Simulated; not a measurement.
What r²SCAN and PBE0 cost for Si2H3OCl

Si2H3OCl (SMILES [SiH3]O[Si]Cl) has 7 atoms, and is taken here as neutral and with spin multiplicity 3, which need not be its ground state. A run at the PBE0/def2-TZVPD level (199 basis functions) finished in 4.5 s, on 2 threads of an Intel Xeon Gold 6455B (Sapphire Rapids).

Neighbour distances: Si–Cl 2.14 Å, Si–O 1.65 to 1.69 Å, Si–H 1.49 Å. Single point, computed with an electronic-structure code. Settings: def2-TZVPD (199 functions); unrestricted. PBE0 took 4.5 s on 2 threads of an Intel Xeon Gold 6455B (Sapphire Rapids). Result: energy −1115.80433 hartree.

Another geometry was used too. Neighbour distances: Si–Cl 2.06 Å, Si–O 1.61 to 1.63 Å, Si–H 1.46 Å. Single point, computed with an electronic-structure code. Settings: def2-SVP (83 functions); unrestricted; no search from other starts. r²SCAN-D4 took 1.2 s on 2 threads of an Intel Xeon Gold 6455B (Sapphire Rapids). Result: energy −1115.70174 hartree.

The PBE0/def2-TZVPD run was launched with:
    dft run input.yaml --threads 2 --pin off --max-ram 4350MiB --events-out events.jsonl --progress --plain --runs-dir runs

Times are wall-clock times, each measured once on a shared host, where other jobs can slow it. The times of the program are those of a development build of December 2026. Unless noted, its times include a search for a lower state from other starts. Results belong to these settings; their convergence is not shown here.
